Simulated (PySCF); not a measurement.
# Timings for C4H5O: LDA and PBE0

C4H5O (SMILES C=CCC#[O+]) has 10 atoms, and is taken here with a charge of +1 and with spin multiplicity 1. A TDDFT calculation at the PBE0/def2-SVPD level (143 basis functions) needed 7.8 s in PySCF, on 1 thread of an Arm Neoverse V2.

Neighbour distances: C–O 1.12 Å, C–C 1.32 to 1.55 Å, C–H 1.08 to 1.10 Å. TDDFT calculations with polarisability, computed with PySCF 2.14.0 (with in-house routines). Settings: density fitting. Each run used 1 thread of an Arm Neoverse V2.

| Method | Basis | Lowest singlet excitation (eV) | HOMO–LUMO gap (eV) | Wall time | Notes |
| --- | --- | --- | --- | --- | --- |
| LDA | 6-31G-J (80 functions) | 3.40 | 3.33 | 3.5 s | 3 singlets and 5 triplets |
| PBE0 | def2-SVPD (143 functions) | 4.83 | 6.06 | 7.8 s | 1 singlet and 2 triplets; Tamm–Dancoff; continuum solvent, acetonitrile |

No ratio is drawn from the two times, since the runs differ in settings.

Times are wall-clock times, each measured once on a shared host, where other jobs can slow it. Results belong to these settings; their convergence is not shown here.
